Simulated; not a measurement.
# What PBE and r²SCANh cost for YSi11N15

The system is a supercell of composition YSi11N15 with a charge of −1 per cell. A run at the r²SCANh level (27 atoms, 1×1×1 shifted k mesh) finished in 11 s, on 8 threads of an AMD EPYC 9R45 (Zen 5). Every run below took under a minute.

Cell: 27 atoms, edges of 7.663, 7.663 and 5.852 Å, angles of 90°, 90° and 120°, 11.02 Å³ per atom. Single points with forces, run with an electronic-structure code. Settings: a 1×1×1 shifted k mesh; spin-polarised; total moment held. Each one ran with 8 threads of an AMD EPYC 9R45 (Zen 5).

| Method | Basis | Gap (eV) | Largest force (eV/Å) | Net moment (μB) | Wall time |
| --- | --- | --- | --- | --- | --- |
| PBE | PAW (an earlier set), 420 eV | 0.73 | 15.644 | 1.00 | 1.2 s |
| r²SCANh | PAW (an earlier set), 500 eV | 1.92 | 16.051 | 1.00 | 11 s |

No cost ratio is given, since the runs differ in settings. The forces show that the atoms are well away from equilibrium.

The r²SCANh run was launched with `dft run input.yaml --threads 8 --pin off --max-ram 18841MiB --backend cpu --events-out ev --progress --plain --runs-dir out`.

Each time is the wall time of a single run on a shared host, where other jobs can slow it. The program was a development build of December 2026, and later builds may differ in speed. With spin, its times can include a search for a lower state. Gaps lie between the cell's highest filled and lowest empty level on the k mesh. The 1×1×1 mesh is coarse, and a denser one would cost more. Results belong to these settings; their convergence is not shown here.
